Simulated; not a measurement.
# How long does PBE0 take for Ga2Al4?

Ga2Al4 has 6 atoms, and is taken here as neutral and with spin multiplicity 3, which need not be its ground state. A run at the PBE0-D4/def2-TZVP level (244 basis functions) needed 2.0 min, on 4 threads of an Arm Neoverse V2. Every run below took under five minutes.

Neighbour distances: Ga–Al 2.52 to 3.00 Å, Al–Al 2.56 to 2.90 Å. Single points, computed with an electronic-structure code. Settings: def2-TZVP (244 functions); unrestricted; no search from other starts. Each one ran with 4 threads of an Arm Neoverse V2.
- PBE-D4 (started from an earlier run): 21 s; energy −4818.37486 hartree
- r²SCAN-D4 (started from an earlier run): 77 s; energy −4819.33232 hartree
- PBE0-D4: 2.0 min; energy −4818.51003 hartree

No ratio to PBE-D4 is drawn for r²SCAN-D4 or PBE0-D4, because of different settings or a start from an earlier run.

The PBE0-D4 run was launched with `dft run in.yaml --threads 4 --pin off --events-out ev --progress --plain --max-ram 4787MiB`.

Times are wall-clock times, each measured once on a shared host, where other jobs can slow it. The times of the program are those of a development build of December 2026. The results hold for the settings shown, and need not be converged.
